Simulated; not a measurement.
# NbRhSi at 2 levels of theory: results, times and hardware

The system is a crystal of composition NbRhSi. A run at the r²SCAN level (12 atoms, 6×9×5 k mesh) took 2.9 min, on 1 thread of an Intel Xeon 6975P-C (Granite Rapids), building on an earlier run.

Starting cell: 12 atoms, space group Pnma, edges of 6.430, 3.753 and 7.321 Å, angles of 90°, 14.72 Å³ per atom. Relaxation of cell and atoms, computed with an electronic-structure code. Settings: plane waves to 420 eV with PAW; a 6×10×6 k mesh; no spin polarisation. PBE took 14 min on 1 thread of an Arm Neoverse N1. Result: relaxed volume 14.84 Å³/atom, no gap.

Another cell: 12 atoms, space group Pnma, edges of 6.378, 3.754 and 7.312 Å, angles of 90°, 14.59 Å³ per atom. Single point with forces, stress, bands on a path, DOS, Bader charges, populations and fields on a grid, computed with an electronic-structure code. Settings: plane waves to 500 eV with PAW; a 6×9×5 k mesh; no spin polarisation; started from an earlier run. r²SCAN took 2.9 min on 1 thread of an Intel Xeon 6975P-C (Granite Rapids). Result: no gap, pressure 1.4 GPa, largest force 1.219 eV/Å.

The forces show that the atoms are well away from equilibrium.

The r²SCAN run was launched with `dft run input.yaml --threads 1 --pin off --max-ram 2560MiB --backend cpu --events-out ev --progress --plain --runs-dir out`.

Times are wall-clock times, each measured once on a shared host, where other jobs can slow it. The times of the program are those of a development build of December 2026. The results hold for the settings shown, and need not be converged.
